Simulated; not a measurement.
# What r²SCAN and revPBE0 cost for C2H10GeOSi

C2H10GeOSi (SMILES CO[SiH](C)[GeH3]) has 15 atoms, and is taken here as neutral and with spin multiplicity 3, which need not be its ground state. A run at the revPBE0/cc-pVTZ level (307 basis functions) finished in 68 s, on 8 threads of an Arm Neoverse V2.

Neighbour distances include: Ge–Si 2.39 Å, Si–O 1.65 Å, Si–C 1.86 Å, C–O 1.41 Å. Single points, computed with an electronic-structure code. Hardware for each run: 8 threads of an Arm Neoverse V2.

| Method | Basis | Energy (hartree) | Dipole (D) | Wall time | Notes |
| --- | --- | --- | --- | --- | --- |
| r²SCAN | cc-pVDZ (137 functions) | −2523.61072 | 1.30 | 29 s | unrestricted; also forces |
| BHLYP | def2-mTZVP (150 functions) | −2523.68843 | – | 7.5 s | restricted open-shell |
| revPBE0 | cc-pVTZ (307 functions) | −2523.60597 | 0.82 | 68 s | unrestricted; also forces |

No ratio to r²SCAN/cc-pVDZ is drawn for BHLYP/def2-mTZVP or revPBE0/cc-pVTZ, since the runs differ in settings.

The revPBE0/cc-pVTZ run was launched with `dft run in.yaml --threads 8 --pin off --events-out ev --progress --plain --max-ram 18278MiB`.

Each time is the wall time of a single run on a host shared with other jobs, which makes it rough. The times of the program are those of a development build of December 2026. Unless noted, its times include a search for a lower state from other starts. The results hold for the settings shown, and need not be converged.
